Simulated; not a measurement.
How long does BHLYP take for SiN2H7Br?

SiN2H7Br has 11 atoms, and is taken here as neutral and with spin multiplicity 1. A geometry optimisation at the BHLYP-D4/def2-SVP level (113 basis functions) finished in 38 s, on 4 threads of an Arm Neoverse V1. Every run below took under a minute.

Neighbour distances at the start include: Si–Br 2.29 Å, Si–N 1.70 Å, Si–H 1.47 Å, N–H 1.00 to 1.01 Å. No bond of normal length joins SiN2H5Br and H2, which come within 2.31 Å. Geometry optimisation, computed with an electronic-structure code. Settings: def2-SVP (113 functions). BHLYP-D4 took 38 s on 4 threads of an Arm Neoverse V1. Result: energy −2976.88486 hartree, dipole 2.45 D.

Neighbour distances at the start include: Si–Br 2.30 Å, Si–N 1.73 Å, Si–H 1.50 Å, N–H 1.02 Å. No bond of normal length joins SiN2H5Br and H2, which come within 2.20 Å. Geometry optimisation, run with an electronic-structure code. Settings: def2-SVP (113 functions). PBE took 21 s on 2 threads of an Intel Xeon Platinum 8488C (Sapphire Rapids). Result: energy −2976.26692 hartree, dipole 2.46 D.

The BHLYP-D4 run was launched with:
    dft run input.yaml --threads 4 --pin off --max-ram 5120MiB --backend cpu --events-out ev --progress --plain --runs-dir out

Each time is the wall time of a single run on a shared host, where other jobs can slow it. The program was a development build of December 2026, and later builds may differ in speed. Unless noted, its times include a search for a lower state from other starts. The results hold for the settings shown, and need not be converged.
